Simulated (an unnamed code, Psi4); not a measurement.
# CH4InN at 5 levels of theory: results, times and hardware

CH4InN (SMILES C=[N][InH2]) has 7 atoms, and is taken here as neutral and with spin multiplicity 3, which need not be its ground state. A run at the MP3/def2-SVP level (74 basis functions) took 11 s in Psi4, on 1 thread of an Intel Xeon Platinum 8259CL (Cascade Lake).

Neighbour distances: In–N 2.15 Å, C–N 1.25 Å, In–H 1.75 to 1.76 Å, C–H 1.09 to 1.11 Å. Single points, computed with Psi4 1.11. Settings: def2-SVP (74 functions); unrestricted; core potential. Each run used 1 thread of an Intel Xeon Platinum 8259CL (Cascade Lake).
- ωB97M-V: 5.1 min; energy −285.03202 hartree, dipole 2.87 D
- B2PLYP (6 frozen orbitals; density fitting for correlation): 35 s; energy −284.75836 hartree
- MP3 (6 frozen orbitals): 11 s; energy −283.99034 hartree, correlation energy −0.38282 hartree

No ratio to ωB97M-V is drawn for B2PLYP or MP3, since the runs differ in settings.

Another geometry was used too. Neighbour distances: In–N 2.09 Å, C–N 1.26 Å, In–H 1.71 to 1.73 Å, C–H 1.10 to 1.11 Å. Single points, computed with the unnamed code. Each one ran with 2 threads of an AMD EPYC 7B13 (Zen 3).
- PBEsol (STO-3G, 41 functions; unrestricted): energy −5775.10498 hartree
- LC-ωPBE (def2-mTZVPP, 99 functions; restricted open-shell; core potential; also forces): energy −285.22018 hartree, dipole 1.01 D

The MP3/def2-SVP run was launched with `python calc.py`.

Times are wall-clock times, each measured once on a shared host, where other jobs can slow it. The results hold for the settings shown, and need not be converged.
